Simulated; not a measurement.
# What r²SCAN and CCSD(T) cost for C2H2F2Te

C2H2F2Te (SMILES FC=C[Te]F) has 7 atoms, and is taken here as neutral and with spin multiplicity 1. A run at the CCSD(T)/def2-SVP level (92 basis functions) needed 44 s, on 1 thread of an AMD EPYC (Zen 3). Every run below took under a minute.

Neighbour distances include: Te–F 1.98 Å, C–Te 2.13 Å, C–F 1.37 Å, C–C 1.34 Å. Single points, computed with an electronic-structure code. Settings: core potential. Each run used 1 thread of an AMD EPYC (Zen 3).
- MP2 (def2-TZVPP, 202 functions; 8 frozen orbitals): 27 s; energy −544.12004 hartree, correlation energy −1.27612 hartree
- CCSD(T) (def2-SVP, 92 functions; 8 frozen orbitals): 44 s; energy −543.28379 hartree, correlation energy −0.80014 hartree

No cost ratio is given, since the runs differ in settings.

Another geometry was used too. Neighbour distances include: Te–F 1.98 Å, C–Te 2.10 Å, C–F 1.34 Å, C–C 1.32 Å. Single point, computed with an electronic-structure code. Settings: def2-SVP (92 functions); no search from other starts; core potential. r²SCAN-D4 took 5.8 s on 1 thread of an AMD EPYC (Zen 3). Result: energy −544.81859 hartree.

The CCSD(T)/def2-SVP run was launched with `dft run input.yaml --threads 1 --pin off --max-ram 2610MiB --events-out events.jsonl --progress --plain --runs-dir runs`.

Times are wall-clock times, each measured once on a shared host, where other jobs can slow it. The program was a development build of December 2026, and later builds may differ in speed. Unless noted, its times include a search for a lower state from other starts. The results hold for the settings shown, and need not be converged.
